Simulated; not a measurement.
# The cost of calculations on C2HAl

C2HAl has 4 atoms, and is taken here as neutral and with spin multiplicity 3, which need not be its ground state. A run at the CCSD(T)/def2-QZVPP level (214 basis functions) took 46 s, on 4 threads of an Arm Neoverse V2. Every run below took under five minutes.

Neighbour distances: Al–C 1.97 Å, C–C 1.22 Å, C–H 1.07 Å. Single points, run with an electronic-structure code.

| Method | Basis | Energy (hartree) | Correlation energy (hartree) | Dipole (D) | Wall time | Hardware | Notes |
| --- | --- | --- | --- | --- | --- | --- | --- |
| BLYP | cc-pVDZ (51 functions) | −319.04776 | – | – | 6.0 s | 1 thread, Arm Neoverse V1 | unrestricted |
| PBE | cc-pVDZ (51 functions) | −318.83488 | – | – | 6.0 s | 1 thread, Arm Neoverse V1 | unrestricted |
| r²SCAN | cc-pVDZ (51 functions) | −319.00122 | – | 0.91 | 6.0 s | 1 thread, Arm Neoverse V1 | unrestricted; also forces |
| HF | cc-pVDZ (51 functions) | −318.10740 | – | – | 0.99 s | 1 thread, Arm Neoverse V1 | unrestricted |
| B3LYP | cc-pVDZ (51 functions) | −319.09097 | – | – | 2.8 s | 1 thread, Arm Neoverse V1 | unrestricted |
| PBE0 | cc-pVDZ (51 functions) | −318.86232 | – | 0.81 | 3.1 s | 1 thread, Arm Neoverse V1 | unrestricted; also forces |
| r²SCANh | cc-pVDZ (51 functions) | −318.99502 | – | – | 6.0 s | 1 thread, Arm Neoverse V1 | unrestricted |
| B2PLYP | cc-pVDZ (51 functions) | −318.87303 | – | – | 3.6 s | 1 thread, Arm Neoverse V1 | 7 frozen orbitals; unrestricted |
| MP2 | STO-3G (20 functions) | −314.30473 | −0.14016 | – | 0.48 s | 1 thread, Arm Neoverse V1 | 7 frozen orbitals; unrestricted; also forces |
| RPA@PBE | cc-pVDZ (51 functions) | −318.53969 | −0.45880 | – | 8.0 s | 1 thread, Arm Neoverse V1 | 7 frozen orbitals; unrestricted |
| FIC-NEVPT4(SD)(8,6) | STO-3G (20 functions) | −314.33158 | – | – | 1.0 s | 1 thread, Arm Neoverse V1 | frozen core; restricted open-shell |
| CCSD(T) | def2-TZVPP (118 functions) | −318.49672 | −0.35933 | – | 24 s | 1 × NVIDIA H100 + 2 threads, AMD EPYC 7R13 (Zen 3) | 7 frozen orbitals; unrestricted |
| CCSD(T) | def2-QZVPP (214 functions) | −318.52560 | −0.37829 | – | 46 s | 4 threads, Arm Neoverse V2 | 7 frozen orbitals; unrestricted |
| CCSDT(Q) | cc-pVDZ (51 functions) | −318.41227 | −0.30487 | – | 67 s | 1 thread, Arm Neoverse V1 | 7 frozen orbitals; unrestricted |

No ratio to PBE/cc-pVDZ is drawn for the higher levels, because of different hardware or settings or searches for a lower state.

The CCSD(T)/def2-QZVPP run was launched with `dft run in.yaml --threads 4 --pin off --events-out ev --progress --plain --max-ram 9574MiB`.

Each time is the wall time of a single run on a shared host, where other jobs can slow it. Other jobs may have used the GPU too. The times of the program are those of a development build of December 2026. Unless noted, its times include a search for a lower state from other starts. Results belong to these settings; their convergence is not shown here.
